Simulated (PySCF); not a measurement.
# Timings for C4H6N2O2S2: KT3 and B3LYP

C4H6N2O2S2 (SMILES Cc1nsc(S(C)(=O)=O)n1) has 16 atoms, and is taken here as neutral and with spin multiplicity 1. A run at the B3LYP/def2-SVP level (178 basis functions) needed 12 s in PySCF, on 1 thread of an AMD EPYC 7B13 (Zen 3).

Neighbour distances include: S–O 1.43 Å, N–S 1.63 Å, C–S 1.73 to 1.80 Å, C–N 1.29 to 1.36 Å. Single point, computed with PySCF 2.14.0 (with in-house routines). Settings: def2-SVP (178 functions); density fitting; continuum solvent, dimethylsulfoxide. B3LYP took 12 s on 1 thread of an AMD EPYC 7B13 (Zen 3). Result: energy −1211.75513 hartree, HOMO–LUMO gap 5.74 eV, dipole 4.93 D.

The geometry is the same as above. NMR calculation with field gradients and fields on a grid, computed with PySCF 2.14.0 (with in-house routines). Settings: pcSseg-1 (214 functions); density fitting; continuum solvent, dimethylsulfoxide. KT3 took 39 s on 1 thread of an AMD EPYC 7B13 (Zen 3). Result: mean C shielding 81.3 ppm, mean H shielding 28.47 ppm, HOMO–LUMO gap 4.21 eV.

Times are wall-clock times, each measured once on a host shared with other jobs, which makes it rough. Results belong to these settings; their convergence is not shown here.
